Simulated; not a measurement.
How long does B2PLYP take for BSi3NH10?

BSi3NH10 has 15 atoms, and is taken here with a charge of +1 and with spin multiplicity 2. A run at the B2PLYP/6-31++G** level (162 basis functions) finished in 26 s, on 4 threads of an Arm Neoverse V1. Every run below took under a minute.

Neighbour distances include: Si–Si 2.34 Å, Si–N 1.76 Å, B–N 1.41 Å, Si–H 1.48 to 1.49 Å. Single point, run with an electronic-structure code. Settings: 6-31++G** (162 functions); unrestricted; density fitting. B2PLYP (17 frozen orbitals) took 26 s on 4 threads of an Arm Neoverse V1. Result: energy −953.23995 hartree.

Another geometry was used too. Neighbour distances include: Si–Si 2.44 Å, Si–N 1.86 Å, B–N 1.17 Å, Si–H 1.45 to 1.61 Å. The geometry need not be a minimum. Single point, run with an electronic-structure code. Settings: STO-3G (47 functions); unrestricted. LDA took 0.85 s on 4 threads of an Arm Neoverse V1. Result: energy −938.26652 hartree.

The B2PLYP/6-31++G** run was launched with:
    dft run in.yaml --threads 4 --pin off --events-out ev --progress --plain --max-ram 11315MiB

Times are wall-clock times, each measured once on a shared host, where other jobs can slow it. The times of the program are those of a development build of December 2026. Unless noted, its times include a search for a lower state from other starts. Results belong to these settings; their convergence is not shown here.
